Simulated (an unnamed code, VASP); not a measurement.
# Timings for SiO: PBE, B3LYP and more

The system is a crystal of composition SiO. A relaxation of cell and atoms at the B3LYP level (2 atoms, 5×5×5 k mesh) took 14 min in VASP, with 1 MPI rank on an Intel Xeon Platinum 8259CL (Cascade Lake).

Starting cell: 2 atoms, space group Pm-3m, edges of 2.807 Å, angles of 90°, 11.06 Å³ per atom. Relaxations of cell and atoms, run with VASP 6.6.1. Settings: plane waves to 600 eV with PAW (O, Si); no spin polarisation.

| Method | k mesh | Relaxed volume (Å³/atom) | Gap (eV) | Wall time | Hardware |
| --- | --- | --- | --- | --- | --- |
| revPBE-D4 | 9×9×9 | 10.76 | none | 20 s | 1 MPI rank, Intel Xeon 6975P-C (Granite Rapids) |
| r²SCAN | 9×9×9 | 11.01 | none | 32 s | 1 MPI rank, AMD EPYC 9R45 (Zen 5) |
| HF | 5×5×5 | 11.67 | 7.02 | 5.8 min | 1 MPI rank, Intel Xeon 6975P-C (Granite Rapids) |
| B3LYP | 5×5×5 | 11.59 | 1.71 | 14 min | 1 MPI rank, Intel Xeon Platinum 8259CL (Cascade Lake) |
| HSE06 | 5×5×5 | 10.91 | 0.93 | 3.5 min | 1 MPI rank, Intel Xeon Platinum 8488C (Sapphire Rapids) |
| PBE0 | 5×5×5 | 10.90 | 1.65 | 5.0 min | 1 MPI rank, AMD EPYC 9R14 (Zen 4) |

No ratio to revPBE-D4 is drawn for the higher levels, since the runs differ in hardware and settings. The cell relaxes to 11.01 Å³ per atom with r²SCAN, against 10.76 with revPBE-D4. The times of HF, B3LYP and HSE06 include a first step with PBE, which took 1.7 s, 6.0 s and 2.0 s. The time of PBE0 includes a first relaxation with PBE, which took 4.4 s.

The cell is the same as at the start above. Single points with forces and stress, computed with the unnamed code. Settings: a 5×5×5 k mesh; no spin polarisation.

| Method | Basis | Gap (eV) | Pressure (GPa) | Hardware | Notes |
| --- | --- | --- | --- | --- | --- |
| PBE | PAW, 420 eV | 0.28 | 2.3 | 2 threads, Arm Neoverse V1 |  |
| HF | PAW, 420 eV | 6.66 | 8.8 | 2 threads, Arm Neoverse V2 |  |
| HSE06 | PAW, 420 eV | – | −1.7 | 1 × NVIDIA H100 + 2 threads, AMD EPYC 7R13 (Zen 3) | also bands on a path |
| r²SCANh | PAW, 500 eV | 0.91 | 0.7 | 2 threads, Arm Neoverse V1 |  |

No ratio to PBE is drawn for HSE06 or r²SCANh, since the runs differ in hardware or settings.

Each step of the B3LYP run was launched with `mpirun -np 1 vasp_std > vasp.out`.

Each time is the wall time of a single run on a shared host, where other jobs can slow it. The unnamed code was a development build of December 2026. Gaps are read on the k mesh, which can miss the band edges. Results belong to these settings; their convergence is not shown here.
